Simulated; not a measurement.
What LDA and CCSD(T) cost for BSiH4S2Cl

BSiH4S2Cl has 9 atoms, and is taken here as neutral and with spin multiplicity 1. A run at the CCSD(T)/def2-TZVPP level (255 basis functions) took 2.1 min, on 4 threads of an Arm Neoverse V2. Every run below took under five minutes.

Neighbour distances include: S–S 2.05 Å, B–Cl 1.79 Å, B–S 1.88 to 2.04 Å, B–Si 2.01 Å. Single points, run with an electronic-structure code. Each one ran with 4 threads of an Arm Neoverse V2.

Method     Basis                       Energy (hartree)  Correlation energy (hartree)  HOMO–LUMO gap (eV)  Dipole (D)  Wall time  Notes
LDA        def2-TZVPP (255 functions)  −1567.75261       –                             3.18                –           1.4 s
BLYP-D4    def2-TZVPP (255 functions)  −1573.42553       –                             3.25                –           2.4 s
B97M-V     def2-TZVPP (255 functions)  −1573.05235       –                             3.85                –           11 s
r²SCAN-D4  def2-TZVPP (255 functions)  −1573.31028       –                             3.68                2.72        6.0 s      also forces
BHLYP-D4   def2-TZVPP (255 functions)  −1573.42418       –                             7.57                –           4.3 s
HSE06-D4   def2-TZVPP (255 functions)  −1572.82806       –                             4.64                –           4.4 s
PBE0-D4    def2-TZVPP (255 functions)  −1572.85957       –                             5.41                –           4.1 s
B2PLYP     def2-TZVPP (255 functions)  −1572.89734       –                             –                   –           6.5 s      21 frozen orbitals
MP2        def2-QZVPP (457 functions)  −1571.48710       −0.84934                      –                   –           22 s       21 frozen orbitals
RPA@PBE    def2-TZVPP (255 functions)  −1571.86862       −1.34448                      –                   –           5.5 s      21 frozen orbitals
CCSD(T)    def2-TZVPP (255 functions)  −1571.48048       −0.88752                      –                   –           2.1 min    21 frozen orbitals

With matching settings and hardware, B2PLYP/def2-TZVPP took about 4.5 times as long as LDA/def2-TZVPP, RPA@PBE/def2-TZVPP about 3.8 times and CCSD(T)/def2-TZVPP about 87 times. No ratio to LDA/def2-TZVPP is drawn for r²SCAN-D4/def2-TZVPP or MP2/def2-QZVPP, since the runs differ in settings.

The CCSD(T)/def2-TZVPP run was launched with:
    dft run in.yaml --threads 4 --pin off --events-out ev --progress --plain --max-ram 10444MiB

Times are wall-clock times, each measured once on a host shared with other jobs, which makes it rough. The times of the program are those of a development build of December 2026. Unless noted, its times include a search for a lower state from other starts. Results belong to these settings; their convergence is not shown here.
